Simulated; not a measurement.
# The cost of calculations on C2H6FOSc

C2H6FOSc (SMILES C[O][Sc]([CH3])[F]) has 11 atoms, and is taken here as neutral and with spin multiplicity 1. A run at the CCSD(T)/def2-TZVPP level (272 basis functions) took 6.7 min, on 4 threads of an Arm Neoverse V1. Every run below took under ten minutes.

Neighbour distances include: Sc–F 1.86 Å, Sc–O 1.85 Å, Sc–C 2.19 Å, C–O 1.39 Å. Single points, run with an electronic-structure code. Each run used 4 threads of an Arm Neoverse V1.

| Method | Basis | Energy (hartree) | Correlation energy (hartree) | HOMO–LUMO gap (eV) | Dipole (D) | Wall time | Notes |
| --- | --- | --- | --- | --- | --- | --- | --- |
| LDA | def2-TZVPP (272 functions) | −1011.96854 | – | 2.76 | – | 1.8 s |  |
| revPBE-D4 | def2-TZVPP (272 functions) | −1015.67778 | – | 2.88 | – | 2.7 s |  |
| B97M-V | def2-TZVPP (272 functions) | −1015.58769 | – | 3.28 | – | 14 s |  |
| r²SCAN-D4 | def2-TZVPP (272 functions) | −1015.68249 | – | 3.42 | 2.13 | 6.5 s | also forces |
| BHLYP-D4 | def2-TZVPP (272 functions) | −1015.70873 | – | 7.01 | – | 4.5 s |  |
| HSE06-D4 | def2-TZVPP (272 functions) | −1015.35643 | – | 4.32 | – | 4.4 s |  |
| PBE0-D4 | def2-TZVPP (272 functions) | −1015.37775 | – | 5.10 | – | 4.2 s |  |
| B2PLYP | def2-TZVPP (272 functions) | −1015.50542 | – | – | – | 8.0 s | 9 frozen orbitals |
| MP2 | def2-QZVPP (501 functions) | −1014.82676 | −1.25540 | – | – | 24 s | 9 frozen orbitals |
| RPA@PBE | def2-TZVPP (272 functions) | −1015.27629 | −1.82413 | – | – | 11 s | 9 frozen orbitals |
| CCSD(T) | def2-TZVPP (272 functions) | −1014.77231 | −1.22675 | – | – | 6.7 min | 9 frozen orbitals |

With matching settings and hardware, B2PLYP/def2-TZVPP took about 4.6 times as long as LDA/def2-TZVPP, RPA@PBE/def2-TZVPP about 6.0 times and CCSD(T)/def2-TZVPP about 230 times. No ratio to LDA/def2-TZVPP is drawn for r²SCAN-D4/def2-TZVPP or MP2/def2-QZVPP, since the runs differ in settings.

The CCSD(T)/def2-TZVPP run was launched with `dft run in.yaml --threads 4 --pin off --events-out ev --progress --plain --max-ram 10444MiB`.

Each time is the wall time of a single run on a shared host, where other jobs can slow it. The program was a development build of December 2026, and later builds may differ in speed. Unless noted, its times include a search for a lower state from other starts. The results hold for the settings shown, and need not be converged.
